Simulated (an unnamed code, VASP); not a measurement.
# What PBE and HSE06 cost for Al14SiO24

The system is a supercell of composition Al14SiO24 with a charge of −2 per cell. A run at the HSE06 level (39 atoms, 1×1×1 shifted k mesh) took 18 s in the unnamed code, on 8 threads of an Arm Neoverse V1, building on an earlier run.

Cell: 39 atoms, edges of 5.181, 10.361 and 10.361 Å, angles of 55.3°, 8.98 Å³ per atom. Single points with forces, computed with the unnamed code. Settings: a 1×1×1 shifted k mesh; no spin polarisation. Each run used 8 threads of an Arm Neoverse V1.

| Method | Basis | Gap (eV) | Largest force (eV/Å) | Wall time | Notes |
| --- | --- | --- | --- | --- | --- |
| LDA | PAW (an earlier set), 420 eV | 5.79 | 0.396 | 2.2 s |  |
| PBE | PAW (an earlier set), 550 eV | 5.87 | 0.006 | 2.8 s |  |
| r²SCAN | PAW (an earlier set), 500 eV | 6.73 | 0.289 | 4.1 s |  |
| HSE06 | PAW (an earlier set), 420 eV | 7.84 | 0.399 | 18 s | started from an earlier run; also populations and analysis of states |

No ratio to PBE is drawn for r²SCAN or HSE06, since the runs differ in settings. From LDA to HSE06 the gap goes from 5.79 to 7.84 eV.

Cell: 39 atoms, edges of 5.181, 10.361 and 10.361 Å, angles of 55.3°, 8.98 Å³ per atom. Its atoms' positions may differ from those above. Single points with forces and stress, computed with VASP 6.6.1. Settings: no spin polarisation.

| Method | Basis | k mesh | Largest force (eV/Å) | Hardware | Notes |
| --- | --- | --- | --- | --- | --- |
| PBE | PAW (Al, O, Si), 520 eV | 2×2×2 shifted | 0.100 | 1 MPI rank, AMD EPYC (Zen 5) |  |
| r²SCAN | PAW (Al, O, Si), 580 eV | 1×1×1 shifted | 0.331 | 1 MPI rank, Intel Xeon (Emerald Rapids) |  |
| HSE06 | PAW (Al, O, Si), 520 eV | 1×1×1 shifted | 0.501 | 1 MPI rank, virtual AMD Turin | PRECFOCK = Fast |

r²SCAN and HSE06 include a first step with PBE.

The HSE06 (unnamed code) run was launched with `dft run input.yaml --threads 8 --pin off --max-ram 19783MiB --backend cpu --events-out ev --progress --plain --runs-dir out`.

Times are wall-clock times, each measured once on a shared host, where other jobs can slow it. The unnamed code was a development build of December 2026, and later builds may differ in speed. Gaps lie between the cell's highest filled and lowest empty level on the k mesh. The 1×1×1 and 2×2×2 meshes are coarse, and a denser one would cost more. Results belong to these settings; their convergence is not shown here.
